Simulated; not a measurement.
# C2H6N2Si2 at 8 levels of theory: results, times and hardware

C2H6N2Si2 (SMILES N#C[SiH3].N#C[SiH3]) has 12 atoms, and is taken here as neutral and with spin multiplicity 1. A run at the RPA@PBE/def2-SVP level (122 basis functions) took 18 s, on 1 thread of an Intel Xeon at 2.5 GHz (Skylake/Cascade Lake). Every run below took under a minute.

Neighbour distances: Si–C 1.87 Å, C–N 1.15 Å, Si–H 1.46 Å. No bond of normal length joins CH3NSi and CH3NSi, which come within 3.10 Å. Single points, computed with an electronic-structure code. Settings: def2-SVP (122 functions). Each run used 1 thread of an Intel Xeon at 2.5 GHz (Skylake/Cascade Lake).

| Method | Energy (hartree) | Correlation energy (hartree) | Wall time | Notes |
| --- | --- | --- | --- | --- |
| PBEsol-D3(BJ)-ATM | −765.54951 | – | 10 s |  |
| revPBE | −767.75653 | – | 9.1 s |  |
| HF | −765.64417 | – | 10 s |  |
| B3LYP-D3(BJ) | −767.99028 | – | 12 s |  |
| HSE06-D3(BJ) | −767.43399 | – | 12 s |  |
| PBE0-D4 | −767.45760 | – | 11 s |  |
| MP2 | −766.40095 | −0.75679 | 9.7 s | 14 frozen orbitals |
| RPA@PBE | −766.84294 | −1.25220 | 18 s | 14 frozen orbitals |

No ratio to PBEsol-D3(BJ)-ATM is drawn for the higher levels, because of different settings or possibly different loads on the hosts. A busy host probably lengthened these runs.

The RPA@PBE run was launched with `dft run job.yaml --threads 1 --pin off --max-ram 2610MiB --events-out events.jsonl --progress --plain --runs-dir runs`.

Times are wall-clock times, each measured once on a shared host, where other jobs can slow it. The times of the program are those of a development build of December 2026. Unless noted, its times include a search for a lower state from other starts. Results belong to these settings; their convergence is not shown here.
